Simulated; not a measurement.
# The cost of calculations on Al4Sb4

Al4Sb4 has 8 atoms, and is taken here as neutral and with spin multiplicity 3, which need not be its ground state. A run at the PBE-QIDH/def2-SVP level (176 basis functions) needed 44 s, on 4 threads of an Arm Neoverse V2, building on an earlier run. Every run below took under a minute.

Neighbour distances: Al–Sb 2.71 Å, Al–Al 2.93 Å. Single points, computed with an electronic-structure code. Settings: def2-SVP (176 functions); unrestricted; no search from other starts; core potential. Each one ran with 4 threads of an Arm Neoverse V2.

| Method | Energy (hartree) | Wall time | Notes |
| --- | --- | --- | --- |
| PBE-D4 | −1930.14059 | 33 s | started from an earlier run |
| PBE0-D4 | −1930.26183 | 45 s |  |
| PBE-QIDH | −1928.72495 | 44 s | 36 frozen orbitals; started from an earlier run |

No ratio to PBE-D4 is drawn for PBE0-D4 or PBE-QIDH, because of different settings or a start from an earlier run.

The PBE-QIDH run was launched with `dft run in.yaml --threads 4 --pin off --events-out ev --progress --plain --max-ram 6963MiB`.

Each time is the wall time of a single run on a shared host, where other jobs can slow it. The program was a development build of December 2026, and later builds may differ in speed. Results belong to these settings; their convergence is not shown here.
